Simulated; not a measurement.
# C3H10GeO at 3 levels of theory: results, times and hardware

C3H10GeO (SMILES C[C](C)(O)[GeH3]) has 15 atoms, and is taken here as neutral and with spin multiplicity 1. A run at the CCSD(T)/def2-SVP level (138 basis functions) took 35 s, on 2 threads of an Intel Xeon Platinum 8259CL (Cascade Lake). Every run below took under a minute.

Neighbour distances include: Ge–C 2.01 Å, C–O 1.44 Å, C–C 1.53 Å, Ge–H 1.55 to 1.56 Å. Single points, run with an electronic-structure code. Hardware for each run: 2 threads of an Intel Xeon Platinum 8259CL (Cascade Lake).
- MP2 (def2-TZVPP, 312 functions; 13 frozen orbitals): 15 s; energy −2270.75259 hartree, correlation energy −1.04261 hartree
- CCSD(T) (def2-SVP, 138 functions; 13 frozen orbitals): 35 s; energy −2270.16964 hartree, correlation energy −0.94520 hartree

No cost ratio is given, since the runs differ in settings.

Another geometry was used too. Neighbour distances include: Ge–C 2.02 Å, C–O 1.43 Å, C–C 1.52 Å, Ge–H 1.49 to 1.50 Å. Single point, run with an electronic-structure code. Settings: def2-SVP (138 functions); no search from other starts. r²SCAN-D4 took 3.3 s on 2 threads of an Intel Xeon Platinum 8259CL (Cascade Lake). Result: energy −2272.01998 hartree, HOMO–LUMO gap 6.44 eV.

The CCSD(T)/def2-SVP run was launched with `dft run input.yaml --threads 2 --pin off --max-ram 5220MiB --events-out events.jsonl --progress --plain --runs-dir runs`.

Times are wall-clock times, each measured once on a host shared with other jobs, which makes it rough. The program was a development build of December 2026, and later builds may differ in speed. Unless noted, its times include a search for a lower state from other starts. Results belong to these settings; their convergence is not shown here.
